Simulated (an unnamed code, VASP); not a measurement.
# The cost of calculations on SrO

The system is a crystal of composition SrO. A relaxation of cell and atoms at the r²SCAN+rVV10 level (8 atoms, 6×6×2 k mesh) finished in 36 s in the unnamed code, on 4 threads of an Arm Neoverse V2.

Starting cell: 8 atoms, space group P6_3mc, edges of 3.964, 3.964 and 12.459 Å, angles of 90°, 90° and 120°, 21.19 Å³ per atom. Relaxation of cell and atoms, computed with the unnamed code. Further output: fields on a grid. Settings: plane waves to 500 eV with PAW; a 6×6×2 k mesh; no spin polarisation. r²SCAN+rVV10 took 36 s on 4 threads of an Arm Neoverse V2. Result: relaxed volume 21.47 Å³/atom, gap 2.88 eV.

Another cell: 4 atoms, space group P6_3/mmc, edges of 4.235, 4.235 and 5.111 Å, angles of 90°, 90° and 120°, 19.84 Å³ per atom. Single point with forces and stress, computed with VASP 6.6.1. Settings: plane waves to 520 eV with PAW (O, Sr_sv); a 6×6×4 k mesh; no spin polarisation; PBEsol. Result: gap 2.59 eV, pressure 0.6 GPa.

The r²SCAN+rVV10 run was launched with `dft run input.yaml --threads 4 --pin off --max-ram 4608MiB --backend cpu --events-out ev --progress --plain --runs-dir out`.

Each time is the wall time of a single run on a shared host, where other jobs can slow it. The times of the unnamed code are those of a development build of December 2026. Gaps are read on the k mesh, which can miss the band edges. The results hold for the settings shown, and need not be converged.
